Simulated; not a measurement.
# The cost of calculations on C4H9NSi

C4H9NSi (SMILES C[SiH](C)CC#N) has 15 atoms, and is taken here as neutral and with spin multiplicity 1. A run at the CCSD(T)/def2-SVP level (133 basis functions) needed 22 s, on 2 threads of an Intel Xeon Platinum 8259CL (Cascade Lake). Every run below took under a minute.

Neighbour distances include: Si–C 1.87 to 1.92 Å, C–N 1.16 Å, C–C 1.45 Å, Si–H 1.50 Å. Single points, computed with an electronic-structure code. Each one ran with 2 threads of an Intel Xeon Platinum 8259CL (Cascade Lake).

| Method | Basis | Energy (hartree) | Correlation energy (hartree) | Wall time | Notes |
| --- | --- | --- | --- | --- | --- |
| MP2 | def2-TZVPP (323 functions) | −501.20188 | −0.99073 | 13 s | 10 frozen orbitals |
| CCSD(T) | def2-SVP (133 functions) | −500.76982 | −0.90145 | 22 s | 10 frozen orbitals |

No ratio is drawn from the two times, since the runs differ in settings.

Another geometry was used too. Neighbour distances include: Si–C 1.90 to 1.93 Å, C–N 1.14 Å, C–C 1.43 Å, Si–H 1.47 Å. Single point, computed with an electronic-structure code. Settings: def2-SVP (133 functions); no search from other starts. r²SCAN-D4 took 2.5 s on 2 threads of an Intel Xeon Platinum 8259CL (Cascade Lake). Result: energy −501.69190 hartree, HOMO–LUMO gap 7.88 eV.

The CCSD(T)/def2-SVP run was launched with `dft run input.yaml --threads 2 --pin off --max-ram 5220MiB --events-out events.jsonl --progress --plain --runs-dir runs`.

Each time is the wall time of a single run on a shared host, where other jobs can slow it. The program was a development build of December 2026, and later builds may differ in speed. Unless noted, its times include a search for a lower state from other starts. The results hold for the settings shown, and need not be converged.
